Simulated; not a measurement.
# C3H5BrF: results and run times by method

C3H5BrF (SMILES FC[CH-][CH+][BrH+]) has 10 atoms, and is taken here with a charge of +1 and with spin multiplicity 1. A run at the r²SCAN-D4/def2-SVP level (113 basis functions) finished in 1.0 s, on 2 threads of an Intel Xeon 6975P-C (Granite Rapids). Every run below took under ten seconds.

Neighbour distances include: C–Br 1.98 Å, C–F 1.38 Å, C–C 1.32 to 1.49 Å, Br–H 1.43 Å. Single points, computed with an electronic-structure code. Hardware for each run: 2 threads of an Intel Xeon 6975P-C (Granite Rapids).

| Method | Basis | Energy (hartree) | Wall time | Notes |
| --- | --- | --- | --- | --- |
| r²SCAN-D4 | def2-SVP (113 functions) | −2790.35564 | 1.0 s | no search from other starts |
| HF | STO-3G (43 functions) | −2757.52010 | 0.16 s |  |

No cost ratio is given, since the runs differ in settings.

The r²SCAN-D4/def2-SVP run was launched with `dft run input.yaml --threads 2 --pin off --max-ram 4350MiB --events-out events.jsonl --progress --plain --runs-dir runs`.

Times are wall-clock times, each measured once on a host shared with other jobs, which makes it rough. The times of the program are those of a development build of December 2026. Unless noted, its times include a search for a lower state from other starts. The results hold for the settings shown, and need not be converged.
